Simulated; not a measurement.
# CH3F3Si at 3 levels of theory: results, times and hardware

CH3F3Si has 8 atoms, and is taken here with a charge of +1 and with spin multiplicity 2. A run at the PBE0-D4/def2-TZVP level (179 basis functions) took 2.9 s, on 4 threads of an Arm Neoverse V2, building on an earlier run. Every run below took under ten seconds.

Neighbour distances: Si–C 1.93 Å, C–F 1.35 Å, Si–H 1.49 Å. Single points, run with an electronic-structure code. Settings: def2-TZVP (179 functions); unrestricted; no search from other starts; started from an earlier run. Each run used 4 threads of an Arm Neoverse V2.
- PBE-D4: 2.5 s; energy −628.18228 hartree
- r²SCAN-D4: 5.5 s; energy −628.48229 hartree
- PBE0-D4: 2.9 s; energy −628.19259 hartree

No ratio to PBE-D4 is drawn for r²SCAN-D4 or PBE0-D4, because of a start from an earlier run.

The PBE0-D4 run was launched with `dft run in.yaml --threads 4 --pin off --events-out ev --progress --plain --max-ram 3916MiB`.

Each time is the wall time of a single run on a shared host, where other jobs can slow it. The program was a development build of December 2026, and later builds may differ in speed. The results hold for the settings shown, and need not be converged.
